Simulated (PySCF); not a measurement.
# What PBE0 and HSE06 cost for C2H12FNSi3

C2H12FNSi3 (SMILES CN[SiH2]C([SiH3])[SiH2]F) has 19 atoms, and is taken here as neutral and with spin multiplicity 1. An NMR calculation at the HSE06/pcSseg-1 level (200 basis functions) finished in 72 s in PySCF, on 1 thread of an Arm Neoverse V1. Every run below took under five minutes.

Neighbour distances include: Si–F 1.62 Å, Si–N 1.72 Å, Si–C 1.89 to 1.90 Å, C–N 1.44 Å. NMR calculations with field gradients, computed with PySCF 2.14.0 (with in-house routines). Settings: pcSseg-1 (200 functions); density fitting. Each one ran with 1 thread of an Arm Neoverse V1.

| Method | Mean C shielding (ppm) | Mean H shielding (ppm) | HOMO–LUMO gap (eV) | Wall time |
| --- | --- | --- | --- | --- |
| HSE06 | 173.9 | 28.30 | 6.40 | 72 s |
| PBE0 | 174.7 | 28.30 | 7.18 | 40 s |

No ratio is drawn from the two times, since the runs differ in settings.

Each time is the wall time of a single run on a host shared with other jobs, which makes it rough. Results belong to these settings; their convergence is not shown here.
